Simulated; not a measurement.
# The cost of calculations on CH7OSiTe

CH7OSiTe (SMILES C[TeH].[OH+]=[SiH2]) has 11 atoms, and is taken here with a charge of +1 and with spin multiplicity 1. A run at the r²SCAN-D4/def2-SVP level (107 basis functions) took 3.3 s, on 2 threads of an Intel Xeon at 2.5 GHz (Skylake/Cascade Lake).

Neighbour distances include: C–Te 2.15 Å, Si–O 1.57 Å, Te–H 1.64 Å, Si–H 1.44 to 1.45 Å. No bond of normal length joins CH4Te and SiH3O, which come within 2.16 Å. Single points, computed with an electronic-structure code. Hardware for each run: 2 threads of an Intel Xeon at 2.5 GHz (Skylake/Cascade Lake).

| Method | Basis | Energy (hartree) | Wall time | Notes |
| --- | --- | --- | --- | --- |
| r²SCAN-D4 | def2-SVP (107 functions) | −674.58326 | 3.3 s | no search from other starts; core potential |
| HF | STO-3G (53 functions) | −6947.81762 | 1.2 s |  |

No cost ratio is given, since the runs differ in settings.

The r²SCAN-D4/def2-SVP run was launched with `dft run input.yaml --threads 2 --pin off --max-ram 4350MiB --events-out events.jsonl --progress --plain --runs-dir runs`.

Times are wall-clock times, each measured once on a host shared with other jobs, which makes it rough. The program was a development build of December 2026, and later builds may differ in speed. Unless noted, its times include a search for a lower state from other starts. Results belong to these settings; their convergence is not shown here.
